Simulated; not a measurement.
# Timings for Al2Si5: PBE, MP2 and more

Al2Si5 has 7 atoms, and is taken here as neutral and with spin multiplicity 3, which need not be its ground state. A run at the MP2/def2-TZVP level (259 basis functions) needed 14 s, on 4 threads of an Arm Neoverse V2, building on an earlier run. Every run below took under a minute.

Neighbour distances: Si–Si 2.39 to 2.57 Å, Al–Si 2.50 to 2.57 Å. Single points, computed with an electronic-structure code. Settings: unrestricted; no search from other starts. Each run used 4 threads of an Arm Neoverse V2.

| Method | Basis | Energy (hartree) | Correlation energy (hartree) | Wall time | Notes |
| --- | --- | --- | --- | --- | --- |
| BLYP-D4 | def2-TZVP (259 functions) | −1932.37612 | – | 8.5 s | started from an earlier run |
| PBE-D4 | def2-TZVP (259 functions) | −1931.40091 | – | 8.0 s | started from an earlier run |
| r²SCAN-D4 | def2-TZVP (259 functions) | −1932.18078 | – | 23 s | started from an earlier run |
| HF | STO-3G (63 functions) | −1905.76928 | – | 0.75 s |  |
| PBE0-D4 | def2-TZVP (259 functions) | −1931.54880 | – | 23 s | started from an earlier run |
| MP2 | def2-TZVP (259 functions) | −1929.15376 | −0.73633 | 14 s | 35 frozen orbitals; started from an earlier run |

No ratio to PBE-D4/def2-TZVP is drawn for r²SCAN-D4/def2-TZVP, PBE0-D4/def2-TZVP or MP2/def2-TZVP, because of a start from an earlier run.

The MP2/def2-TZVP run was launched with `dft run in.yaml --threads 4 --pin off --events-out ev --progress --plain --max-ram 4787MiB`.

Each time is the wall time of a single run on a host shared with other jobs, which makes it rough. The program was a development build of December 2026, and later builds may differ in speed. The results hold for the settings shown, and need not be converged.
